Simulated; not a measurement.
H2TeO2 at 6 levels of theory: results, times and hardware

H2TeO2 has 5 atoms, and is taken here as neutral and with spin multiplicity 1. A run at the CCSD(T)/def2-TZVPP level (140 basis functions) needed 40 s, on 2 threads of an Intel Xeon Platinum 8259CL (Cascade Lake). Every run below took under a minute.

Neighbour distances: Te–O 1.98 Å, O–O 1.43 Å, Te–H 1.67 Å, O–H 0.97 Å. Single points, run with an electronic-structure code. Settings: def2-TZVPP (140 functions); core potential. Each run used 2 threads of an Intel Xeon Platinum 8259CL (Cascade Lake).

Method     Energy (hartree)  Correlation energy (hartree)  HOMO–LUMO gap (eV)  Wall time  Notes
PBE-D4     −419.47636        –                             –                   2.2 s
r²SCAN-D4  −419.65827        –                             –                   3.3 s
B3LYP-D4   −419.72240        –                             –                   2.7 s
PBE0-D4    −419.47703        –                             4.62                2.6 s
ωB97M-V    −419.55073        –                             –                   7.5 s
CCSD(T)    −418.78939        −0.96740                      –                   40 s       6 frozen orbitals

On like hardware and at like settings, r²SCAN-D4 took about 1.5 times as long as PBE-D4, ωB97M-V about 3.5 times and CCSD(T) about 18 times.

The CCSD(T) run was launched with:
    dft run in.yaml --threads 2 --pin off --events-out ev --progress --plain --max-ram 4352MiB

Each time is the wall time of a single run on a shared host, where other jobs can slow it. The times of the program are those of a development build of December 2026. Unless noted, its times include a search for a lower state from other starts. The results hold for the settings shown, and need not be converged.
